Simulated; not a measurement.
Timings for C3H2OZn: HF and r²SCAN

C3H2OZn (SMILES C#C[C](=O)[ZnH]) has 7 atoms, and is taken here as neutral and with spin multiplicity 1. A run at the r²SCAN-D4/def2-SVP level (97 basis functions) finished in 4.5 s, on 1 thread of an Intel Xeon at 2.5 GHz (Skylake/Cascade Lake).

Neighbour distances include: Zn–C 2.00 Å, C–O 1.22 Å, C–C 1.21 to 1.41 Å, Zn–H 1.52 Å. Single points, run with an electronic-structure code. Each run used 1 thread of an Intel Xeon at 2.5 GHz (Skylake/Cascade Lake).

Method     Basis                    Energy (hartree)  Wall time  Notes
r²SCAN-D4  def2-SVP (97 functions)  −1969.48753       4.5 s      no search from other starts
HF         STO-3G (40 functions)    −1944.29573       5.1 s

No ratio is drawn from the two times, since the runs differ in settings.

The r²SCAN-D4/def2-SVP run was launched with:
    dft run input.yaml --threads 1 --pin off --max-ram 2610MiB --events-out events.jsonl --progress --plain --runs-dir runs

Each time is the wall time of a single run on a shared host, where other jobs can slow it. The times of the program are those of a development build of December 2026. Unless noted, its times include a search for a lower state from other starts. The results hold for the settings shown, and need not be converged.
